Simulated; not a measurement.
# The cost of calculations on BGeHCl

BGeHCl has 4 atoms, and is taken here with a charge of +1 and with spin multiplicity 1. A run at the CCSD(T)/def2-TZVPP level (135 basis functions) needed 17 s, on 1 thread of an Intel Xeon Platinum 8375C (Ice Lake).

Neighbour distances: Ge–Cl 2.56 Å, B–Ge 2.14 Å, B–Cl 1.81 Å, B–H 1.20 Å. Single points, computed with an electronic-structure code. Each run used 1 thread of an Intel Xeon Platinum 8375C (Ice Lake).

| Method | Basis | Energy (hartree) | Correlation energy (hartree) | HOMO–LUMO gap (eV) | Wall time | Notes |
| --- | --- | --- | --- | --- | --- | --- |
| PBE0 | def2-TZVPD (146 functions) | −2561.91138 | – | 3.51 | 4.2 s | also forces |
| CCSD(T) | def2-TZVPP (135 functions) | −2560.40127 | −0.53244 | – | 17 s | 15 frozen orbitals |

No ratio is drawn from the two times, since the runs differ in settings.

Another geometry was used too. Neighbour distances: Ge–Cl 2.29 Å, B–Ge 2.10 Å, B–Cl 1.71 Å, B–H 1.16 Å. Single point, computed with an electronic-structure code. Settings: def2-SVP (69 functions); no search from other starts. r²SCAN-D4 took 1.1 s on 1 thread of an Intel Xeon Platinum 8375C (Ice Lake). Result: energy −2561.84759 hartree, HOMO–LUMO gap 2.13 eV.

The CCSD(T)/def2-TZVPP run was launched with `dft run input.yaml --threads 1 --pin off --max-ram 2610MiB --events-out events.jsonl --progress --plain --runs-dir runs`.

Times are wall-clock times, each measured once on a host shared with other jobs, which makes it rough. The program was a development build of December 2026, and later builds may differ in speed. Unless noted, its times include a search for a lower state from other starts. Results belong to these settings; their convergence is not shown here.
